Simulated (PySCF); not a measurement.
# TaSiH3OF4 at 9 levels of theory: results, times and hardware

TaSiH3OF4 has 10 atoms, and is taken here as neutral and with spin multiplicity 1. A run at the CCSD(T)/def2-SVP level (135 basis functions) finished in 11 min in PySCF, on 2 threads of an Arm Neoverse V1.

Neighbour distances include: Ta–Si 3.51 Å, Ta–F 1.86 to 1.88 Å, Ta–O 1.85 Å, Si–O 1.66 Å. Single points, computed with PySCF 2.14.0. Settings: density fitting; core potential. Each one ran with 2 threads of an Arm Neoverse V1.

| Method | Basis | Energy (hartree) | Correlation energy (hartree) | HOMO–LUMO gap (eV) | Dipole (D) | Wall time | Notes |
| --- | --- | --- | --- | --- | --- | --- | --- |
| PBE-D4 | def2-TZVPP (295 functions) | −822.96843 | – | 5.94 | 3.05 | 48 s |  |
| SVWN5 | def2-TZVPP (295 functions) | −819.21707 | – | 5.75 | 3.21 | 34 s |  |
| r²SCAN-D4 | def2-TZVPP (295 functions) | −823.35384 | – | 6.43 | 3.09 | 1.9 min |  |
| B3LYP-D4 | def2-TZVPP (295 functions) | −823.59211 | – | 7.78 | 3.20 | 54 s |  |
| PBE0-D4 | def2-TZVPP (295 functions) | −822.93839 | – | 8.25 | 3.19 | 48 s |  |
| ωB97M-V | def2-TZVPP (295 functions) | −823.30972 | – | 12.77 | 3.10 | 3.2 min |  |
| B2PLYP | def2-TZVPP (295 functions) | −823.04524 | – | – | – | 52 s | 11 frozen orbitals |
| MP2 | def2-TZVPP (295 functions) | −822.04345 | −1.72866 | – | – | 20 s | 11 frozen orbitals |
| CCSD(T) | def2-SVP (135 functions) | −820.91974 | −1.34654 | – | – | 11 min | 11 frozen orbitals |

On like hardware and at like settings, ωB97M-V/def2-TZVPP took about 3.9 times as long as PBE-D4/def2-TZVPP, B2PLYP/def2-TZVPP about 1.1 times and MP2/def2-TZVPP about 0.40 times. A ratio under one can come from fewer iterations or a quieter host. No ratio to PBE-D4/def2-TZVPP is drawn for CCSD(T)/def2-SVP, since the runs differ in settings.

The CCSD(T)/def2-SVP run was launched with `python input.py`.

Each time is the wall time of a single run on a host shared with other jobs, which makes it rough. The results hold for the settings shown, and need not be converged.
